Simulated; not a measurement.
# The cost of calculations on CH7AlSi

CH7AlSi has 10 atoms, and is taken here as neutral and with spin multiplicity 1. A run at the r²SCAN-D4/def2-SVP level (85 basis functions) needed 1.4 s, on 2 threads of an Arm Neoverse V1. Every run below took under ten seconds.

Neighbour distances include: Si–C 1.77 Å, Al–C 1.96 Å, Si–H 1.46 to 1.47 Å, Al–H 1.56 Å. No bond of normal length joins CH5AlSi, H and H, which come within 0.81 Å. Single points, run with an electronic-structure code. Hardware for each run: 2 threads of an Arm Neoverse V1.
- r²SCAN-D4 (def2-SVP, 85 functions; no search from other starts): 1.4 s; energy −573.84350 hartree
- HF (STO-3G, 30 functions): 0.10 s; energy −565.91363 hartree

No ratio is drawn from the two times, since the runs differ in settings.

The r²SCAN-D4/def2-SVP run was launched with `dft run input.yaml --threads 2 --pin off --max-ram 4350MiB --events-out events.jsonl --progress --plain --runs-dir runs`.

Times are wall-clock times, each measured once on a shared host, where other jobs can slow it. The program was a development build of December 2026, and later builds may differ in speed. Unless noted, its times include a search for a lower state from other starts. The results hold for the settings shown, and need not be converged.
